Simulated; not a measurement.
# CH7FN2Si at 2 levels of theory: results, times and hardware

CH7FN2Si (SMILES CNN[SiH2]F) has 12 atoms, and is taken here as neutral and with spin multiplicity 1. A run at the r²SCAN-D4/def2-SVP level (109 basis functions) finished in 1.8 s, on 2 threads of an Arm Neoverse V1.

Neighbour distances include: Si–F 1.61 Å, Si–N 1.71 Å, N–N 1.43 Å, C–N 1.46 Å. Single points, run with an electronic-structure code. Each run used 2 threads of an Arm Neoverse V1.

| Method | Basis | Energy (hartree) | Wall time | Notes |
| --- | --- | --- | --- | --- |
| r²SCAN-D4 | def2-SVP (109 functions) | −540.74214 | 1.8 s | no search from other starts |
| HF | STO-3G (36 functions) | −532.59395 | 0.16 s |  |

No ratio is drawn from the two times, since the runs differ in settings.

The r²SCAN-D4/def2-SVP run was launched with `dft run input.yaml --threads 2 --pin off --max-ram 4350MiB --events-out events.jsonl --progress --plain --runs-dir runs`.

Times are wall-clock times, each measured once on a shared host, where other jobs can slow it. The program was a development build of December 2026, and later builds may differ in speed. Unless noted, its times include a search for a lower state from other starts. Results belong to these settings; their convergence is not shown here.
